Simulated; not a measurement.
# C4H4NO at 2 levels of theory: results, times and hardware

C4H4NO (SMILES [CH2-]c1ncco1) has 10 atoms, and is taken here with a charge of −1 and with spin multiplicity 1. A run at the r²SCAN-D4/def2-SVPD level (155 basis functions) took 1.5 s, on 4 threads of an Arm Neoverse V2.

Neighbour distances: C–O 1.39 to 1.40 Å, C–N 1.35 to 1.36 Å, C–C 1.35 Å, C–H 1.07 to 1.08 Å. Single points, run with an electronic-structure code. Hardware for each run: 4 threads of an Arm Neoverse V2.
- r²SCAN-D4 (def2-SVPD, 155 functions; no search from other starts): 1.5 s; energy −284.42956 hartree
- HF (STO-3G, 34 functions): 0.10 s; energy −279.32175 hartree

No cost ratio is given, since the runs differ in settings.

The r²SCAN-D4/def2-SVPD run was launched with `dft run input.yaml --threads 4 --pin off --max-ram 7830MiB --events-out events.jsonl --progress --plain --runs-dir runs`.

Each time is the wall time of a single run on a shared host, where other jobs can slow it. The program was a development build of December 2026, and later builds may differ in speed. Unless noted, its times include a search for a lower state from other starts. Results belong to these settings; their convergence is not shown here.
